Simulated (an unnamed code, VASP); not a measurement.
# What r²SCAN cost for Hf16

The system is a slab of composition Hf16. A run at the r²SCAN+rVV10 level (16 atoms, 9×9×1 k mesh) finished in 35 s in the unnamed code, on one NVIDIA H100 GPU and 5 threads of an AMD EPYC 7R13 (Zen 3).

Cell: 16 atoms, edges of 6.182, 6.182 and 30.694 Å, angles of 90°, 90° and 120°. Single point with forces, run with the unnamed code. Settings: plane waves to 500 eV with PAW (an earlier set); a 9×9×1 k mesh; no spin polarisation. r²SCAN+rVV10 took 35 s on one NVIDIA H100 GPU and 5 threads of an AMD EPYC 7R13 (Zen 3). Result: no gap, largest force 1.061 eV/Å.

The forces show that the atoms are well away from equilibrium. A busy host probably lengthened the run of r²SCAN+rVV10.

Another structure of this composition: 16 atoms, edges of 6.244, 6.244 and 29.727 Å, angles of 90°, 90° and 120°. Single point with forces and stress, run with VASP 6.6.1. Settings: plane waves to 400 eV with PAW (Hf_pv); a 6×6×1 k mesh; no spin polarisation; PBE. Result: no gap, largest force 0.046 eV/Å.

Times are wall-clock times, each measured once on a shared host, where other jobs can slow it. Other jobs may have used the GPU too. The unnamed code was a development build of December 2026, and later builds may differ in speed. The results hold for the settings shown, and need not be converged.
